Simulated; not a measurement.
C5H7GeNO at 2 levels of theory: results, times and hardware

C5H7GeNO (SMILES O=Cn1cc[c]([GeH3])c1) has 15 atoms, and is taken here as neutral and with spin multiplicity 1. A run at the r²SCAN-D4/def2-SVP level (165 basis functions) finished in 7.5 s, on 2 threads of an Arm Neoverse N1. Every run below took under ten seconds.

Neighbour distances include: Ge–C 1.93 Å, C–O 1.20 Å, C–N 1.37 to 1.38 Å, C–C 1.35 to 1.43 Å. Single points, run with an electronic-structure code. Each run used 2 threads of an Arm Neoverse N1.

Method     Basis                     Energy (hartree)  HOMO–LUMO gap (eV)  Wall time  Notes
r²SCAN-D4  def2-SVP (165 functions)  −2401.02041       4.00                7.5 s      no search from other starts
HF         STO-3G (60 functions)     −2370.41384       –                   0.95 s

No ratio is drawn from the two times, since the runs differ in settings.

The r²SCAN-D4/def2-SVP run was launched with:
    dft run input.yaml --threads 2 --pin off --max-ram 5220MiB --events-out events.jsonl --progress --plain --runs-dir runs

Times are wall-clock times, each measured once on a shared host, where other jobs can slow it. The program was a development build of December 2026, and later builds may differ in speed. Unless noted, its times include a search for a lower state from other starts. Results belong to these settings; their convergence is not shown here.
